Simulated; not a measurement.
# SrP at 2 levels of theory: results, times and hardware

The system is a crystal of composition SrP. A relaxation of cell and atoms at the r²SCAN+rVV10 level (4 atoms, 6×6×4 k mesh) took 33 s, on 2 threads of an Arm Neoverse V2. Every run below took under ten minutes.

Starting cell: 4 atoms, space group P6_3/mmc, edges of 5.219, 5.219 and 6.001 Å, angles of 90°, 90° and 120°, 35.39 Å³ per atom. Relaxation of cell and atoms, computed with an electronic-structure code. Settings: plane waves to 500 eV with PAW; a 6×6×4 k mesh; no spin polarisation. r²SCAN+rVV10 took 33 s on 2 threads of an Arm Neoverse V2. Result: relaxed volume 36.40 Å³/atom, no gap.

Starting cell: 8 atoms, space group P1, edges of 10.284, 5.165 and 6.004 Å, angles of 90.5°, 90° and 119.5°, 34.69 Å³ per atom. Relaxation of cell and atoms, run with an electronic-structure code. Further output: fields on a grid. Settings: plane waves to 420 eV with PAW; a 4×4×4 k mesh; no spin polarisation. PBEsol took 5.9 min on 2 threads of an Arm Neoverse V2. Result: relaxed volume 29.08 Å³/atom, gap 0.05 eV.

The r²SCAN+rVV10 run was launched with `dft run input.yaml --threads 2 --pin off --max-ram 2211MiB --backend cpu --events-out ev --progress --plain --runs-dir out`.

Each time is the wall time of a single run on a shared host, where other jobs can slow it. The times of the program are those of a development build of December 2026. Gaps are read on the k mesh, which can miss the band edges. The results hold for the settings shown, and need not be converged.
